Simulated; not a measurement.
# GaAlGeHO: results and run times by method

GaAlGeHO has 5 atoms, and is taken here with a charge of −1 and with spin multiplicity 1. A run at the CCSD(T)/def2-SVPD level (131 basis functions) finished in 45 s, on 2 threads of an Arm Neoverse N1.

Neighbour distances include: Ga–Ge 2.65 Å, Al–Ge 2.66 Å, Ge–O 2.15 Å, Ga–O 1.93 Å. Single points, run with an electronic-structure code. Each run used 2 threads of an Arm Neoverse N1.

| Method | Basis | Energy (hartree) | Correlation energy (hartree) | Wall time | Notes |
| --- | --- | --- | --- | --- | --- |
| MP2 | def2-TZVPPD (213 functions) | −4316.87015 | −0.78308 | 16 s | 24 frozen orbitals |
| CCSD(T) | def2-SVPD (131 functions) | −4316.13649 | −0.73429 | 45 s | 24 frozen orbitals |

No ratio is drawn from the two times, since the runs differ in settings.

The CCSD(T)/def2-SVPD run was launched with `dft run input.yaml --threads 2 --pin off --max-ram 4350MiB --events-out events.jsonl --progress --plain --runs-dir runs`.

Times are wall-clock times, each measured once on a host shared with other jobs, which makes it rough. The times of the program are those of a development build of December 2026. Unless noted, its times include a search for a lower state from other starts. Results belong to these settings; their convergence is not shown here.
